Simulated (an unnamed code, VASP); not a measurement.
# TaAs at 2 levels of theory: results, times and hardware

The system is a crystal of composition TaAs. A relaxation of cell and atoms at the r²SCAN level (2 atoms, 6×6×6 k mesh) finished in 5.3 min in VASP, with 1 MPI rank on an AMD EPYC 7R13 (Zen 3).

Starting cell: 2 atoms, space group P-6m2, edges of 3.318, 3.318 and 3.259 Å, angles of 90°, 90° and 120°, 15.53 Å³ per atom. Relaxation of cell and atoms, computed with VASP 6.6.1. Settings: plane waves to 550 eV with PAW (As, Ta_pv); a 6×6×6 k mesh; no spin polarisation. r²SCAN took 5.3 min with 1 MPI rank on an AMD EPYC 7R13 (Zen 3). Result: relaxed volume 17.43 Å³/atom, no gap.

The time of r²SCAN includes a first relaxation with PBE, which took 54 s.

Starting cell: 2 atoms, space group P-6m2, edges of 3.333, 3.333 and 3.274 Å, angles of 90°, 90° and 120°, 15.75 Å³ per atom. Relaxation of cell and atoms, run with the unnamed code. Settings: plane waves to 420 eV with PAW; a 6×6×6 k mesh; no spin polarisation; PBE. Result: relaxed volume 17.59 Å³/atom, no gap.

Each step of the r²SCAN run was launched with `mpirun -np 1 vasp_std > vasp.out`.

Each time is the wall time of a single run on a host shared with other jobs, which makes it rough. The unnamed code was a development build of December 2026. Results belong to these settings; their convergence is not shown here.
